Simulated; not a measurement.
# Timings for LiGeSbN2: PBE and r²SCAN

The system is a crystal of composition LiGeSbN2. A run at the r²SCAN level (10 atoms, 8×8×6 k mesh) needed 1.7 min, on 1 thread of an Intel Xeon 6975P-C (Granite Rapids). Every run below took under five minutes.

Cell: 10 atoms, space group P2_1, edges of 4.713, 4.892 and 6.776 Å, angles of 90°, 103.2° and 90°, 15.20 Å³ per atom. Single points with forces and stress, run with an electronic-structure code. Settings: no spin polarisation. Each run used 1 thread of an Intel Xeon 6975P-C (Granite Rapids).
- PBE (plane waves to 420 eV with PAW; 6×4×4 mesh): 21 s; gap 0.11 eV, pressure 0.0 GPa, largest force 0.023 eV/Å
- r²SCAN (plane waves to 500 eV with PAW; 8×8×6 mesh): 1.7 min; gap 0.25 eV, pressure −3.3 GPa, largest force 0.433 eV/Å

No cost ratio is given, since the runs differ in settings.

The r²SCAN run was launched with `dft run input.yaml --threads 1 --pin off --max-ram 2560MiB --backend cpu --events-out ev --progress --plain --runs-dir out`.

Each time is the wall time of a single run on a host shared with other jobs, which makes it rough. The program was a development build of December 2026, and later builds may differ in speed. Gaps are read on the k mesh, which can miss the band edges. Results belong to these settings; their convergence is not shown here.
